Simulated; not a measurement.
# The cost of calculations on NaSi6

NaSi6 has 7 atoms, and is taken here with a charge of +1 and with spin multiplicity 1. A run at the CCSD(T)/def2-TZVP level (254 basis functions) needed 1.7 min, on 4 threads of an Intel Xeon 6975P-C (Granite Rapids), building on an earlier run.

Neighbour distances: Si–Si 2.30 to 2.63 Å. No bond of normal length joins Na and Si6, which come within 3.60 Å. Single points, run with an electronic-structure code. Settings: def2-TZVP (254 functions); no search from other starts; started from an earlier run. Each run used 4 threads of an Intel Xeon 6975P-C (Granite Rapids).

| Method | Energy (hartree) | Correlation energy (hartree) | HOMO–LUMO gap (eV) | Wall time | Notes |
| --- | --- | --- | --- | --- | --- |
| PBE-D4 | −1898.08495 | – | 1.40 | 2.9 s | also forces |
| r²SCAN-D4 | −1898.84772 | – | 1.56 | 4.8 s |  |
| PBE0-D4 | −1898.22168 | – | 2.67 | 6.5 s |  |
| r²SCAN0-D4 | −1898.79844 | – | 2.76 | 8.0 s |  |
| ωB97X-V | −1898.64668 | – | 6.11 | 11 s |  |
| RPA@PBE | −1896.43004 | −1.36562 | – | 5.5 s | 31 frozen orbitals |
| CCSD(T) | −1896.07698 | −0.93065 | – | 1.7 min | 31 frozen orbitals |

No ratio to PBE-D4 is drawn for the higher levels, since the runs differ in settings.

The CCSD(T) run was launched with `dft run in.yaml --threads 4 --pin off --events-out ev --progress --plain --max-ram 4787MiB`.

Times are wall-clock times, each measured once on a shared host, where other jobs can slow it. The times of the program are those of a development build of December 2026. Results belong to these settings; their convergence is not shown here.
